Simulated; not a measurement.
# AuCu: results and run times by method

The system is a crystal of composition AuCu. A relaxation of cell and atoms at the r²SCAN level (2 atoms, 6×6×6 k mesh) needed 14 s, on 1 thread of a virtual AMD Turin (Zen 5).

Starting cell: 2 atoms, space group Fm-3m, edges of 3.499 Å, angles of 60°, 15.14 Å³ per atom. Relaxations of cell and atoms, computed with an electronic-structure code. Settings: a 6×6×6 k mesh; no spin polarisation.

| Method | Basis | Relaxed volume (Å³/atom) | Gap (eV) | Wall time | Hardware |
| --- | --- | --- | --- | --- | --- |
| PBE | PAW, 420 eV | 17.16 | none | 2.9 s | 1 thread, AMD EPYC 7B13 (Zen 3) |
| r²SCAN | PAW, 500 eV | 16.59 | none | 14 s | 1 thread, virtual AMD Turin (Zen 5) |

No ratio is drawn from the two times, since the runs differ in hardware and settings.

The r²SCAN run was launched with `dft run input.yaml --threads 1 --pin off --max-ram 3072MiB --backend cpu --events-out ev --progress --plain --runs-dir out`.

Each time is the wall time of a single run on a shared host, where other jobs can slow it. The times of the program are those of a development build of December 2026. The results hold for the settings shown, and need not be converged.
